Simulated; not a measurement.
# What r²SCAN and CCSD(T) cost for CFOS

CFOS (SMILES O=C=[S+]F) has 4 atoms, and is taken here with a charge of +1 and with spin multiplicity 1. A run at the CCSD(T)/def2-TZVPP level (135 basis functions) finished in 58 s, on 1 thread of an AMD EPYC (Zen 3).

Neighbour distances: S–F 1.61 Å, C–S 1.69 Å, C–O 1.12 Å. Single points, run with an electronic-structure code. Each one ran with 1 thread of an AMD EPYC (Zen 3).
- PBE0 (def2-TZVPD, 163 functions; also forces): 13 s; energy −610.71907 hartree, HOMO–LUMO gap 4.87 eV
- CCSD(T) (def2-TZVPP, 135 functions; 8 frozen orbitals): 58 s; energy −610.24931 hartree, correlation energy −0.82225 hartree

No ratio is drawn from the two times, since the runs differ in settings.

Another geometry was used too. Neighbour distances: S–F 1.60 Å, C–S 1.65 Å, C–O 1.13 Å. Single point, run with an electronic-structure code. Settings: def2-SVP (60 functions); no search from other starts. r²SCAN-D4 took 3.3 s on 1 thread of an AMD EPYC (Zen 3). Result: energy −610.53843 hartree.

A busy host probably lengthened the run of r²SCAN-D4.

The CCSD(T)/def2-TZVPP run was launched with `dft run input.yaml --threads 1 --pin off --max-ram 2610MiB --events-out events.jsonl --progress --plain --runs-dir runs`.

Times are wall-clock times, each measured once on a host shared with other jobs, which makes it rough. The program was a development build of December 2026, and later builds may differ in speed. Unless noted, its times include a search for a lower state from other starts. Results belong to these settings; their convergence is not shown here.
